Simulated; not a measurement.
# How long does r²SCAN take for AgF?

The system is a crystal of composition AgF. A run at the r²SCAN level (2 atoms, 18×18×16 k mesh) needed 81 s, on 1 thread of an Arm Neoverse V2.

Cell: 2 atoms, space group P-6m2, edges of 3.246, 3.246 and 3.332 Å, angles of 90°, 90° and 120°, 15.20 Å³ per atom. Single points with forces, stress, bands on a path, DOS, Bader charges, populations and fields on a grid, computed with an electronic-structure code. Settings: an 18×18×16 k mesh; no spin polarisation. Hardware for each run: 1 thread of an Arm Neoverse V2.

| Method | Basis | Gap (eV) | Pressure (GPa) | Wall time |
| --- | --- | --- | --- | --- |
| PBE | PAW, 420 eV | none | 0.0 | 38 s |
| r²SCAN | PAW, 500 eV | 0.21 | −4.2 | 81 s |

No cost ratio is given, since the runs differ in settings.

The r²SCAN run was launched with `dft run input.yaml --threads 1 --pin off --max-ram 2048MiB --backend cpu --events-out ev --progress --plain --runs-dir out`.

Times are wall-clock times, each measured once on a shared host, where other jobs can slow it. The times of the program are those of a development build of December 2026. Gaps are read on the k mesh, which can miss the band edges. Results belong to these settings; their convergence is not shown here.
